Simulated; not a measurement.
# Timings for Al2F2: PBE, CCSD(T) and more

Al2F2 has 4 atoms, and is taken here as neutral and with spin multiplicity 1. A run at the CCSD(T)/def2-TZVPP level (146 basis functions) finished in 7.5 s, on 4 threads of an Arm Neoverse V1, building on an earlier run. Every run below took under ten seconds.

Neighbour distances: Al–Al 3.00 Å, Al–F 1.66 Å. Single points, run with an electronic-structure code. Settings: no search from other starts. Each one ran with 4 threads of an Arm Neoverse V1.

| Method | Basis | Energy (hartree) | Correlation energy (hartree) | HOMO–LUMO gap (eV) | Wall time | Notes |
| --- | --- | --- | --- | --- | --- | --- |
| LDA | def2-TZVP (136 functions) | −681.41652 | – | 2.55 | 0.45 s | started from an earlier run |
| PBE-D4 | def2-TZVP (136 functions) | −684.32197 | – | 2.56 | 0.75 s | started from an earlier run |
| B97M-V | def2-TZVP (136 functions) | −684.58183 | – | 2.82 | 2.9 s | started from an earlier run |
| r²SCAN-D4 | def2-TZVP (136 functions) | −684.63146 | – | 2.74 | 1.5 s | started from an earlier run |
| HF | def2-TZVP (136 functions) | −682.94113 | – | 8.21 | 0.50 s | started from an earlier run |
| B3LYP-D4 | 6-31G (44 functions) | −684.60879 | – | 3.86 | 0.40 s |  |
| PBE0-D4 | def2-TZVP (136 functions) | −684.35544 | – | 4.01 | 1.1 s | started from an earlier run; also forces |
| ωB97M-V | def2-TZVP (136 functions) | −684.70542 | – | 7.59 | 2.8 s | started from an earlier run |
| B2PLYP | def2-TZVP (136 functions) | −684.44303 | – | – | 1.5 s | 12 frozen orbitals; started from an earlier run |
| MP2 | def2-TZVP (136 functions) | −683.56457 | −0.62344 | – | 0.70 s | 12 frozen orbitals; started from an earlier run |
| RPA@PBE | def2-TZVP (136 functions) | −683.86703 | −0.97660 | – | 1.3 s | 12 frozen orbitals; started from an earlier run |
| CCSD(T) | def2-TZVPP (146 functions) | −683.60371 | −0.66244 | – | 7.5 s | 12 frozen orbitals; started from an earlier run |

No ratio to PBE-D4/def2-TZVP is drawn for the higher levels, because of different settings or a start from an earlier run.

The CCSD(T)/def2-TZVPP run was launched with `dft run in.yaml --threads 4 --pin off --events-out ev --progress --plain --max-ram 3916MiB`.

Times are wall-clock times, each measured once on a shared host, where other jobs can slow it. The program was a development build of December 2026, and later builds may differ in speed. Results belong to these settings; their convergence is not shown here.
